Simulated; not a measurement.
TaGeSe3: results and run times by method

The system is a crystal of composition TaGeSe3. A relaxation of cell and atoms at the r²SCAN level (5 atoms, 8×8×8 k mesh) needed 94 s, on 1 thread of an Arm Neoverse V2.

Starting cell: 5 atoms, space group Pm-3m, edges of 5.003 Å, angles of 90°, 25.04 Å³ per atom. Relaxation of cell and atoms, run with an electronic-structure code. Settings: plane waves to 500 eV with PAW; an 8×8×8 k mesh; no spin polarisation. r²SCAN took 94 s on 1 thread of an Arm Neoverse V2. Result: relaxed volume 25.19 Å³/atom, no gap.

Starting cell: 5 atoms, space group Pm-3m, edges of 4.959 Å, angles of 90°, 24.39 Å³ per atom. Relaxation of cell and atoms, computed with an electronic-structure code. Settings: plane waves to 420 eV with PAW; an 8×8×8 k mesh; no spin polarisation. PBEsol took 39 s on 1 thread of an Arm Neoverse V1. Result: relaxed volume 24.48 Å³/atom, no gap.

The r²SCAN run was launched with:
    dft run input.yaml --threads 1 --pin off --max-ram 2560MiB --backend cpu --events-out ev --progress --plain --runs-dir out

Times are wall-clock times, each measured once on a shared host, where other jobs can slow it. The times of the program are those of a development build of December 2026. The results hold for the settings shown, and need not be converged.
